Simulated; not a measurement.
# Timings for CH2NaOZn: HF and r²SCAN

CH2NaOZn has 6 atoms, and is taken here as neutral and with spin multiplicity 2. A run at the r²SCAN-D4/def2-SVP level (84 basis functions) took 4.2 s, on 2 threads of an Arm Neoverse V2.

Neighbour distances include: Zn–C 2.18 Å, Na–O 1.90 Å, Na–C 2.68 Å, C–O 1.33 Å. Single points, computed with an electronic-structure code. Settings: unrestricted. Hardware for each run: 2 threads of an Arm Neoverse V2.

| Method | Basis | Energy (hartree) | Wall time | Notes |
| --- | --- | --- | --- | --- |
| r²SCAN-D4 | def2-SVP (84 functions) | −2055.65322 | 4.2 s | no search from other starts |
| HF | STO-3G (39 functions) | −2029.67524 | 5.1 s |  |

No cost ratio is given, since the runs differ in settings. ⟨S²⟩ of the unrestricted determinant reaches 2.54, against 0.75 for a pure spin state.

The r²SCAN-D4/def2-SVP run was launched with `dft run input.yaml --threads 2 --pin off --max-ram 4350MiB --events-out events.jsonl --progress --plain --runs-dir runs`.

Times are wall-clock times, each measured once on a host shared with other jobs, which makes it rough. The times of the program are those of a development build of December 2026. Unless noted, its times include a search for a lower state from other starts. The results hold for the settings shown, and need not be converged.
